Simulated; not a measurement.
# Timings for BSnSiH6Cl: HF and r²SCAN

BSnSiH6Cl has 10 atoms, and is taken here as neutral and with spin multiplicity 1. A run at the r²SCAN-D4/def2-SVP level (106 basis functions) needed 2.1 s, on 2 threads of an AMD EPYC 7R43 (Zen 3).

Neighbour distances include: Sn–Cl 2.48 Å, B–Cl 1.97 Å, B–Si 1.98 Å, Sn–H 1.85 Å. Single points, run with an electronic-structure code. Hardware for each run: 2 threads of an AMD EPYC 7R43 (Zen 3).

| Method | Basis | Energy (hartree) | HOMO–LUMO gap (eV) | Wall time | Notes |
| --- | --- | --- | --- | --- | --- |
| r²SCAN-D4 | def2-SVP (106 functions) | −992.18536 | 2.92 | 2.1 s | no search from other starts; core potential |
| HF | STO-3G (56 functions) | −6731.33358 | – | 0.65 s |  |

No cost ratio is given, since the runs differ in settings.

The r²SCAN-D4/def2-SVP run was launched with `dft run input.yaml --threads 2 --pin off --max-ram 4350MiB --events-out events.jsonl --progress --plain --runs-dir runs`.

Each time is the wall time of a single run on a host shared with other jobs, which makes it rough. The program was a development build of December 2026, and later builds may differ in speed. Unless noted, its times include a search for a lower state from other starts. The results hold for the settings shown, and need not be converged.
